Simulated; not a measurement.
# The cost of calculations on Al33P31

The system is a supercell of composition Al33P31 with a charge of +3 per cell. A run at the HSE06 level (64 atoms, 1×1×1 shifted k mesh) took 19 s, on one NVIDIA GB200 GPU and 8 threads of an Arm Neoverse V2. Every run below took under a minute.

Cell: 64 atoms, edges of 10.940 Å, angles of 90°, 20.46 Å³ per atom. Single point with forces, populations and analysis of states, run with an electronic-structure code. Settings: plane waves to 420 eV with PAW; a 1×1×1 shifted k mesh; spin-polarised; symmetry off. HSE06 took 19 s on one NVIDIA GB200 GPU and 8 threads of an Arm Neoverse V2. Result: largest force 0.211 eV/Å.

At one k point in this cell, the results of HSE06 may be off.

Starting cell: 64 atoms, edges of 10.940 Å, angles of 90°, 20.46 Å³ per atom. Its atoms' positions may differ from those above. Relaxation of the atoms, run with an electronic-structure code. Further output: populations. Settings: plane waves to 420 eV with PAW; a 1×1×1 shifted k mesh; spin-polarised; symmetry off. PBEsol took 3.8 s on one NVIDIA GB200 GPU and 8 threads of an Arm Neoverse V2. Result: gap 0.53 eV, net moment 1.00 μB.

The HSE06 run was launched with `dft run in.yaml --threads 8 --pin off --max-ram 118750MiB --runs-dir r --events-out ev --progress --plain --backend cuda --devices 0, --max-vram 170GiB`.

Each time is the wall time of a single run on a shared host, where other jobs can slow it. Other jobs may have used the GPU too. The program was a development build of December 2026, and later builds may differ in speed. With spin, its times can include a search for a lower state. Gaps lie between the cell's highest filled and lowest empty level on the k mesh. Results belong to these settings; their convergence is not shown here.
